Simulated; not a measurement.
# How long does r²SCAN take for CHOS2?

CHOS2 (SMILES [O-]C1SS1) has 5 atoms, and is taken here with a charge of −1 and with spin multiplicity 1. A run at the r²SCAN-D4/def2-SVPD level (105 basis functions) needed 3.0 s, on 2 threads of an Intel Xeon at 2.5 GHz (Skylake/Cascade Lake). Every run below took under ten seconds.

Neighbour distances: S–S 2.06 Å, C–S 1.91 to 1.92 Å, C–O 1.22 Å, C–H 1.10 Å. Single points, run with an electronic-structure code. Each one ran with 2 threads of an Intel Xeon at 2.5 GHz (Skylake/Cascade Lake).

| Method | Basis | Energy (hartree) | HOMO–LUMO gap (eV) | Wall time | Notes |
| --- | --- | --- | --- | --- | --- |
| r²SCAN-D4 | def2-SVPD (105 functions) | −909.91823 | 2.68 | 3.0 s | no search from other starts |
| HF | STO-3G (29 functions) | −897.95759 | – | 0.33 s |  |

No cost ratio is given, since the runs differ in settings. The highest filled level lies above zero in at least one run, where the extra charge is then held only by the finite basis.

The r²SCAN-D4/def2-SVPD run was launched with `dft run input.yaml --threads 2 --pin off --max-ram 4350MiB --events-out events.jsonl --progress --plain --runs-dir runs`.

Each time is the wall time of a single run on a host shared with other jobs, which makes it rough. The times of the program are those of a development build of December 2026. Unless noted, its times include a search for a lower state from other starts. The results hold for the settings shown, and need not be converged.
